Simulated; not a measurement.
# PdSe2 at 11 levels of theory: results, times and hardware

PdSe2 has 3 atoms, and is taken here with a charge of −1 and with spin multiplicity 4, which need not be its ground state. A run at the CCSD(T)/def2-SVPD level (116 basis functions) needed 21 s, on 4 threads of an Arm Neoverse V1, building on an earlier run. Every run below took under a minute.

Neighbour distances: Pd–Se 2.47 Å, Se–Se 2.28 Å. Single points, run with an electronic-structure code. Settings: unrestricted; no search from other starts. Hardware for each run: 4 threads of an Arm Neoverse V1.

| Method | Basis | Energy (hartree) | Correlation energy (hartree) | Wall time | Notes |
| --- | --- | --- | --- | --- | --- |
| BLYP-D4 | def2-TZVPD (154 functions) | −4931.15953 | – | 4.1 s | core potential; started from an earlier run |
| PBE-D4 | def2-TZVPD (154 functions) | −4930.41349 | – | 3.7 s | core potential; started from an earlier run |
| r²SCAN-D4 | def2-TZVPD (154 functions) | −4931.12476 | – | 8.0 s | core potential; started from an earlier run |
| HF | STO-3G (63 functions) | −9636.47309 | – | 3.7 s |  |
| BHLYP-D4 | def2-TZVPD (154 functions) | −4930.94336 | – | 12 s | core potential; started from an earlier run |
| PBE0-D4 | def2-TZVPD (154 functions) | −4930.51687 | – | 7.0 s | core potential; started from an earlier run |
| r²SCANh-D4 | def2-TZVPD (154 functions) | −4931.09385 | – | 11 s | core potential; started from an earlier run |
| PBE-QIDH | def2-TZVPD (154 functions) | −4929.74056 | – | 12 s | 18 frozen orbitals; core potential; started from an earlier run |
| MP2 | def2-TZVPD (154 functions) | −4927.79365 | −1.00290 | 5.5 s | 18 frozen orbitals; core potential; started from an earlier run |
| RPA@PBE | def2-TZVPD (154 functions) | −4928.16326 | −1.47606 | 5.5 s | 18 frozen orbitals; core potential; started from an earlier run |
| CCSD(T) | def2-SVPD (116 functions) | −4927.01635 | −0.85079 | 21 s | 18 frozen orbitals; core potential; started from an earlier run |

No ratio to PBE-D4/def2-TZVPD is drawn for the higher levels, because of different settings or a start from an earlier run. The highest filled level lies above zero in at least one run, where the extra charge is then held only by the finite basis.

The CCSD(T)/def2-SVPD run was launched with `dft run in.yaml --threads 4 --pin off --events-out ev --progress --plain --max-ram 3916MiB`.

Times are wall-clock times, each measured once on a host shared with other jobs, which makes it rough. The times of the program are those of a development build of December 2026. The results hold for the settings shown, and need not be converged.
